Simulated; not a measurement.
# The cost of calculations on C3H5O

C3H5O has 9 atoms, and is taken here with a charge of −1 and with spin multiplicity 3, which need not be its ground state. A run at the MP2/def2-QZVPPD level (416 basis functions) needed 6.6 min, on 4 threads of an AMD EPYC (Zen 3).

Neighbour distances: C–O 1.31 Å, C–C 1.44 to 1.54 Å, C–H 1.09 to 1.15 Å. Single points, run with an electronic-structure code. Settings: unrestricted. Hardware for each run: 4 threads of an AMD EPYC (Zen 3).

| Method | Basis | Energy (hartree) | Correlation energy (hartree) | Wall time | Notes |
| --- | --- | --- | --- | --- | --- |
| LDA | def2-TZVPPD | −190.84411 | – | 16 s |  |
| PBE-D4 | def2-TZVPPD | −192.26012 | – | 27 s |  |
| r²SCAN-D4 | def2-TZVPPD | −192.38532 | – | 29 s |  |
| B3LYP-D4 | def2-TZVPPD | −192.50495 | – | 15 s |  |
| PBE0-D4 | def2-SVPD (123 functions) | −192.05983 | – | 7.5 s |  |
| ωB97M-V | def2-TZVPPD | −192.39360 | – | 34 s |  |
| B2PLYP | def2-TZVPPD | −192.32277 | – | 23 s | 4 frozen orbitals |
| MP2 | def2-QZVPPD (416 functions) | −192.07869 | −0.76692 | 6.6 min | 4 frozen orbitals |
| CCSD(T) | def2-TZVPPD | −192.08841 | −0.78476 | 57 min | 4 frozen orbitals |

No ratio to PBE-D4/def2-TZVPPD is drawn for the higher levels, because of different settings or searches for a lower state.

The MP2/def2-QZVPPD run was launched with `dft run input.yaml --threads 4 --pin off --max-ram 10240MiB --backend cpu --events-out ev --progress --plain --runs-dir out`.

Each time is the wall time of a single run on a host shared with other jobs, which makes it rough. The program was a development build of December 2026, and later builds may differ in speed. Unless noted, its times include a search for a lower state from other starts. Results belong to these settings; their convergence is not shown here.
